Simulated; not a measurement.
# Timings for CH5FOSi2: PBE, CCSD(T) and more

CH5FOSi2 (SMILES FC1O[SiH2][SiH2]1) has 10 atoms, and is taken here as neutral and with spin multiplicity 1. A run at the CCSD(T)/def2-TZVPP level (247 basis functions) took 2.1 min, on 4 threads of an Arm Neoverse V2.

Neighbour distances include: Si–Si 2.32 Å, Si–O 1.69 Å, Si–C 1.95 Å, C–F 1.38 Å. Single points, computed with an electronic-structure code. Hardware for each run: 4 threads of an Arm Neoverse V2.

| Method | Basis | Energy (hartree) | Correlation energy (hartree) | HOMO–LUMO gap (eV) | Dipole (D) | Wall time | Notes |
| --- | --- | --- | --- | --- | --- | --- | --- |
| PBE-D4 | def2-TZVPP (247 functions) | −794.75585 | – | 5.18 | 1.95 | 2.3 s | also forces |
| r²SCAN-D4 | def2-TZVPP (247 functions) | −795.12162 | – | 5.79 | 2.07 | 4.4 s | also forces |
| PBE0-D4 | def2-TZVPP (247 functions) | −794.81393 | – | 7.32 | – | 2.7 s |  |
| ωB97M-V | def2-TZVPP (247 functions) | −795.16404 | – | 11.12 | 2.29 | 11 s | also forces |
| ωB97X-V | def2-TZVPP (247 functions) | −795.11447 | – | 11.64 | – | 7.5 s |  |
| B2PLYP | def2-TZVPP (247 functions) | −794.89317 | – | – | – | 4.8 s | 13 frozen orbitals |
| MP2 | def2-QZVPP (461 functions) | −794.03898 | −0.95688 | – | – | 18 s | 13 frozen orbitals |
| CCSD(T) | def2-TZVPP (247 functions) | −794.01482 | −0.96028 | – | – | 2.1 min | 13 frozen orbitals |

On like hardware and at like settings, r²SCAN-D4/def2-TZVPP took about 1.9 times as long as PBE-D4/def2-TZVPP, and ωB97M-V/def2-TZVPP about 4.5 times. No ratio to PBE-D4/def2-TZVPP is drawn for the other higher levels, since the runs differ in settings.

The CCSD(T)/def2-TZVPP run was launched with `dft run in.yaml --threads 4 --pin off --events-out ev --progress --plain --max-ram 10444MiB`.

Each time is the wall time of a single run on a shared host, where other jobs can slow it. The program was a development build of December 2026, and later builds may differ in speed. Unless noted, its times include a search for a lower state from other starts. Results belong to these settings; their convergence is not shown here.
